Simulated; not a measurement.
# The cost of calculations on C2H3OSi

C2H3OSi (SMILES [O-]C#C[SiH3]) has 7 atoms, and is taken here with a charge of −1 and with spin multiplicity 1. A run at the CCSD(T)/def2-TZVPPD level (213 basis functions) finished in 76 s, on 2 threads of an Arm Neoverse V1.

Neighbour distances: Si–C 1.74 Å, C–O 1.20 Å, C–C 1.25 Å, Si–H 1.51 Å. Single points, computed with an electronic-structure code. Settings: def2-TZVPPD (213 functions). Hardware for each run: 2 threads of an Arm Neoverse V1.
- PBE-D4: 2.7 s; energy −442.49602 hartree
- r²SCAN-D4: 5.5 s; energy −442.71044 hartree
- B3LYP-D4: 3.7 s; energy −442.85353 hartree
- PBE0-D4: 3.6 s; energy −442.52039 hartree, HOMO–LUMO gap 4.72 eV
- ωB97M-V: 13 s; energy −442.73951 hartree
- CCSD(T) (8 frozen orbitals): 76 s; energy −442.06616 hartree, correlation energy −0.72831 hartree

With matching settings and hardware, r²SCAN-D4 took about 2.0 times as long as PBE-D4, ωB97M-V about 4.8 times and CCSD(T) about 28 times.

The CCSD(T) run was launched with `dft run in.yaml --threads 2 --pin off --events-out ev --progress --plain --max-ram 4352MiB`.

Each time is the wall time of a single run on a host shared with other jobs, which makes it rough. The program was a development build of December 2026, and later builds may differ in speed. Unless noted, its times include a search for a lower state from other starts. Results belong to these settings; their convergence is not shown here.
